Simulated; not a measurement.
C3H11AlSe at 2 levels of theory: results, times and hardware

C3H11AlSe (SMILES CC[CH2][AlH2-][SeH2+]) has 16 atoms, and is taken here as neutral and with spin multiplicity 1. A run at the r²SCAN-D4/def2-SVP level (147 basis functions) took 4.5 s, on 2 threads of an Arm Neoverse V2. Every run below took under ten seconds.

Neighbour distances include: Al–Se 2.67 Å, Al–C 2.01 Å, C–C 1.52 to 1.54 Å, Se–H 1.44 to 1.45 Å. Single points, computed with an electronic-structure code. Hardware for each run: 2 threads of an Arm Neoverse V2.

Method     Basis                     Energy (hartree)  HOMO–LUMO gap (eV)  Wall time  Notes
r²SCAN-D4  def2-SVP (147 functions)  −2764.33712       4.81                4.5 s      no search from other starts
HF         STO-3G (53 functions)     −2731.18851       –                   0.36 s

No ratio is drawn from the two times, since the runs differ in settings.

The r²SCAN-D4/def2-SVP run was launched with:
    dft run input.yaml --threads 2 --pin off --max-ram 6090MiB --events-out events.jsonl --progress --plain --runs-dir runs

Each time is the wall time of a single run on a shared host, where other jobs can slow it. The times of the program are those of a development build of December 2026. Unless noted, its times include a search for a lower state from other starts. The results hold for the settings shown, and need not be converged.
